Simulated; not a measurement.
# The cost of calculations on C2H6BSi

C2H6BSi has 10 atoms, and is taken here with a charge of +1 and with spin multiplicity 1. A run at the CCSD(T)/def2-TZVPP level (219 basis functions) finished in 1.9 min, on 2 threads of an Arm Neoverse N1.

Neighbour distances include: Si–C 1.81 to 1.95 Å, C–C 1.69 Å, B–C 1.45 to 1.65 Å, Si–H 1.47 Å. Single points, run with an electronic-structure code. Settings: def2-TZVPP (219 functions). Hardware for each run: 2 threads of an Arm Neoverse N1.
- PBE-D4: 4.0 s; energy −393.55960 hartree
- r²SCAN-D4: 9.0 s; energy −393.76763 hartree
- B3LYP-D4: 6.0 s; energy −393.89624 hartree
- PBE0-D4: 6.0 s; energy −393.60762 hartree, HOMO–LUMO gap 7.27 eV
- ωB97M-V: 18 s; energy −393.78117 hartree
- CCSD(T) (8 frozen orbitals): 1.9 min; energy −393.16151 hartree, correlation energy −0.59601 hartree

At the same numerical settings on the same kind of machine, r²SCAN-D4 took about 2.3 times as long as PBE-D4, ωB97M-V about 4.4 times and CCSD(T) about 29 times.

The CCSD(T) run was launched with `dft run in.yaml --threads 2 --pin off --events-out ev --progress --plain --max-ram 4352MiB`.

Each time is the wall time of a single run on a host shared with other jobs, which makes it rough. The program was a development build of December 2026, and later builds may differ in speed. Unless noted, its times include a search for a lower state from other starts. The results hold for the settings shown, and need not be converged.
